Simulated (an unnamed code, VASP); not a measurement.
MgZn2Bi2 at 4 levels of theory: results, times and hardware

The system is a crystal of composition MgZn2Bi2. A run at the HSE06 level (5 atoms, 6×6×2 k mesh) finished in 41 s in the unnamed code, on 4 threads of an Arm Neoverse V2.

Cell: 5 atoms, space group P-3m1, edges of 4.431, 4.431 and 7.458 Å, angles of 90°, 90° and 120°, 25.36 Å³ per atom. Single points with forces and stress, run with the unnamed code. Settings: no spin polarisation.

Method  Basis        k mesh  Gap (eV)  Pressure (GPa)  Largest force (eV/Å)  Wall time  Hardware                          Notes
PBE     PAW, 420 eV  6×6×2   none      1.9             0.163                 1.5 s      4 threads, Arm Neoverse V2
r²SCAN  PAW, 500 eV  6×6×4   none      0.0             0.000                 6.8 s      2 threads, AMD EPYC 7R13 (Zen 3)  also bands on a path
HSE06   PAW, 420 eV  6×6×2   none      0.5             0.123                 41 s       4 threads, Arm Neoverse V2        also fields on a grid

No ratio to PBE is drawn for r²SCAN or HSE06, since the runs differ in hardware or settings.

Starting cell: 5 atoms, space group P-3m1, edges of 4.394, 4.394 and 7.456 Å, angles of 90°, 90° and 120°, 24.94 Å³ per atom. Relaxation of cell and atoms, computed with VASP 6.6.1. Settings: plane waves to 660 eV with PAW (Bi_d, Mg, Zn); a 6×6×4 k mesh; no spin polarisation. r²SCAN+rVV10 result: relaxed volume 24.94 Å³/atom, no gap.

r²SCAN+rVV10 includes a first relaxation with PBE.

The HSE06 run was launched with:
    dft run input.yaml --threads 4 --pin off --max-ram 4608MiB --backend cpu --events-out ev --progress --plain --runs-dir out

Times are wall-clock times, each measured once on a host shared with other jobs, which makes it rough. The unnamed code was a development build of December 2026, and later builds may differ in speed. The results hold for the settings shown, and need not be converged.
